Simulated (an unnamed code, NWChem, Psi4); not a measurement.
# SnNH5 at 11 levels of theory: results, times and hardware

SnNH5 (SMILES [NH2][SnH3]) has 7 atoms, and is taken here as neutral and with spin multiplicity 1. A run at the CCSD(T)/def2-SVP level (65 basis functions) took 6.0 s in the unnamed code, on 1 thread of an Arm Neoverse V2.

Neighbour distances: Sn–N 2.03 Å, Sn–H 1.70 to 1.72 Å, N–H 1.01 Å. Single points, run with the unnamed code. Settings: def2-SVP (65 functions); core potential. Each run used 1 thread of an Arm Neoverse V2.

| Method | Energy (hartree) | Correlation energy (hartree) | HOMO–LUMO gap (eV) | Wall time | Notes |
| --- | --- | --- | --- | --- | --- |
| BLYP | −271.88505 | – | 4.85 | 3.3 s |  |
| PBE | −271.89178 | – | 4.94 | 3.3 s |  |
| r²SCAN | −272.01966 | – | 5.69 | 6.0 s |  |
| HF | −270.62953 | – | 13.65 | 1.1 s |  |
| B3LYP | −272.05234 | – | 6.69 | 3.9 s |  |
| PBE0 | −271.91252 | – | 7.24 | 3.9 s |  |
| ωB97M-V | −271.88553 | – | 11.24 | 41 s |  |
| PBE-QIDH | −271.61654 | – | – | 5.4 s | 5 frozen orbitals |
| MP2 | −270.92969 | −0.30015 | – | 1.3 s | 5 frozen orbitals |
| RPA@PBE0 | −271.08583 | −0.47166 | – | 6.9 s | 5 frozen orbitals |
| CCSD(T) | −270.97102 | −0.34149 | – | 6.0 s | 5 frozen orbitals |

With matching settings and hardware, PBE-QIDH took about 1.6 times as long as PBE, MP2 about 0.39 times and RPA@PBE0 about 2.1 times. A ratio under one can come from fewer iterations or a quieter host. No ratio to PBE is drawn for CCSD(T), since the runs differ in settings. MP2 gives 88 % of the correlation energy of CCSD(T).

The geometry is the same as above. Single points, run with Psi4 1.11.

| Method | Basis | Energy (hartree) | Correlation energy (hartree) | HOMO–LUMO gap (eV) | Dipole (D) | Hardware | Notes |
| --- | --- | --- | --- | --- | --- | --- | --- |
| r²SCAN | 3-21G (50 functions) | −6056.08053 | – | 5.38 | 1.53 | 1 thread, Intel Xeon at 2.6 GHz (Ice Lake) |  |
| HF | 3-21G (50 functions) | −6053.29227 | – | 13.63 | 1.66 | 1 thread, Intel Xeon 6975P-C (Granite Rapids) | also forces |
| PBE0 | def2-SVP (65 functions) | −271.91252 | – | 7.24 | 1.17 | 1 thread, AMD EPYC 9R45 (Zen 5) | core potential |
| MP2 | def2-TZVPD (138 functions) | −271.26288 | −0.55063 | – | – | 1 thread, Intel Xeon 6975P-C (Granite Rapids) | 5 frozen orbitals; density fitting; core potential; density fitting for correlation |

No ratio to r²SCAN/3-21G is drawn for PBE0/def2-SVP or MP2/def2-TZVPD, since the runs differ in hardware and settings.

The geometry is the same as above. Single points with forces, run with NWChem 7.3.0. Each one ran with 1 thread of an Intel Xeon Platinum 8259CL (Cascade Lake).

| Method | Basis | Energy (hartree) | Correlation energy (hartree) | HOMO–LUMO gap (eV) | Dipole (D) | Notes |
| --- | --- | --- | --- | --- | --- | --- |
| r²SCAN | 3-21G (50 functions) | −6056.08029 | – | 5.38 | 1.53 |  |
| HF | def2-SVP (65 functions) | −270.62953 | – | – | – | core potential |
| PBE0 | def2-SVP (65 functions) | −271.91252 | – | 7.24 | 1.17 | core potential |
| MP2 | def2-SVP (65 functions) | −270.92969 | −0.30015 | – | – | 5 frozen orbitals; core potential |

No ratio to r²SCAN/3-21G is drawn for PBE0/def2-SVP or MP2/def2-SVP, since the runs differ in settings.

The CCSD(T)/def2-SVP run was launched with `dft run run.yaml --threads 1 --pin off --max-ram 2610MiB --events-out events.jsonl --progress --plain --runs-dir runs`.

Each time is the wall time of a single run on a shared host, where other jobs can slow it. The times of the unnamed code are those of a development build of December 2026. Unless noted, its times include a search for a lower state from other starts. Results belong to these settings; their convergence is not shown here.
